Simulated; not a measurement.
# Timings for C2H6BBrS: PBE, CCSD(T) and more

C2H6BBrS (SMILES CC(Br)BS) has 11 atoms, and is taken here as neutral and with spin multiplicity 1. A run at the CCSD(T)/def2-TZVPP level (267 basis functions) finished in 74 s, on 4 threads of an Intel Xeon 6975P-C (Granite Rapids). Every run below took under five minutes.

Neighbour distances include: C–Br 1.98 Å, B–S 1.78 Å, C–C 1.51 Å, B–C 1.57 Å. Single points, run with an electronic-structure code. Each run used 4 threads of an Intel Xeon 6975P-C (Granite Rapids).

| Method | Basis | Energy (hartree) | Correlation energy (hartree) | HOMO–LUMO gap (eV) | Dipole (D) | Wall time | Notes |
| --- | --- | --- | --- | --- | --- | --- | --- |
| PBE-D4 | def2-TZVPP (267 functions) | −3076.39884 | – | 4.27 | 2.16 | 1.6 s | also forces |
| r²SCAN-D4 | def2-TZVPP (267 functions) | −3076.99669 | – | 4.79 | 2.28 | 2.9 s | also forces |
| B3LYP-D4 | def2-TZVPP (267 functions) | −3077.17450 | – | 5.97 | 2.20 | 3.4 s | also forces |
| PBE0-D4 | def2-TZVPP (267 functions) | −3076.54091 | – | 6.41 | – | 2.3 s |  |
| ωB97X-V | def2-TZVPP (267 functions) | −3076.78035 | – | 10.87 | – | 5.0 s |  |
| B2PLYP | def2-TZVPP (267 functions) | −3076.48888 | – | – | – | 4.2 s | 17 frozen orbitals |
| MP2 | def2-QZVPP (510 functions) | −3075.27322 | −1.26775 | – | – | 19 s | 17 frozen orbitals |
| CCSD(T) | def2-TZVPP (267 functions) | −3074.93649 | −0.99604 | – | – | 74 s | 17 frozen orbitals |

At the same numerical settings on the same kind of machine, r²SCAN-D4/def2-TZVPP took about 1.7 times as long as PBE-D4/def2-TZVPP, and B3LYP-D4/def2-TZVPP about 2.1 times. No ratio to PBE-D4/def2-TZVPP is drawn for the other higher levels, since the runs differ in settings.

The CCSD(T)/def2-TZVPP run was launched with `dft run in.yaml --threads 4 --pin off --events-out ev --progress --plain --max-ram 10444MiB`.

Each time is the wall time of a single run on a shared host, where other jobs can slow it. The times of the program are those of a development build of December 2026. Unless noted, its times include a search for a lower state from other starts. The results hold for the settings shown, and need not be converged.
